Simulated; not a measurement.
# The cost of calculations on Si47C48P

The system is a supercell of composition Si47C48P with a charge of −1 per cell. A run at the HSE06 level (96 atoms, 1×1×1 shifted k mesh) needed 53 s, on one NVIDIA H100 GPU and 4 threads of an AMD EPYC 7R13 (Zen 3), building on an earlier run.

Cell: 96 atoms, edges of 10.718, 10.718 and 10.129 Å, angles of 90°, 90° and 120°, 10.50 Å³ per atom. Single points with forces, computed with an electronic-structure code. Settings: spin-polarised; total moment held. Hardware for each run: one NVIDIA H100 GPU and 4 threads of an AMD EPYC 7R13 (Zen 3).
- PBE (plane waves to 420 eV with PAW; 2×2×2 shifted mesh; started from an earlier run; also populations, field gradients and analysis of states): 20 s; no gap, largest force 0.156 eV/Å, net moment 2.00 μB
- r²SCAN (plane waves to 500 eV with PAW; 1×1×1 shifted mesh): 4.5 s; no gap, largest force 0.038 eV/Å, net moment 2.00 μB
- HSE06 (plane waves to 420 eV with PAW; 1×1×1 shifted mesh; started from an earlier run; also populations, field gradients and analysis of states): 53 s; largest force 0.067 eV/Å

No ratio to PBE is drawn for r²SCAN or HSE06, since the runs differ in settings. At one k point in this cell, the results of HSE06 may be off.

Each time is the wall time of a single run on a host shared with other jobs, which makes it rough. Other jobs may have used the GPU too. The times of the program are those of a development build of December 2026. With spin, its times can include a search for a lower state. The 1×1×1 mesh is coarse, and a denser one would cost more. The results hold for the settings shown, and need not be converged.
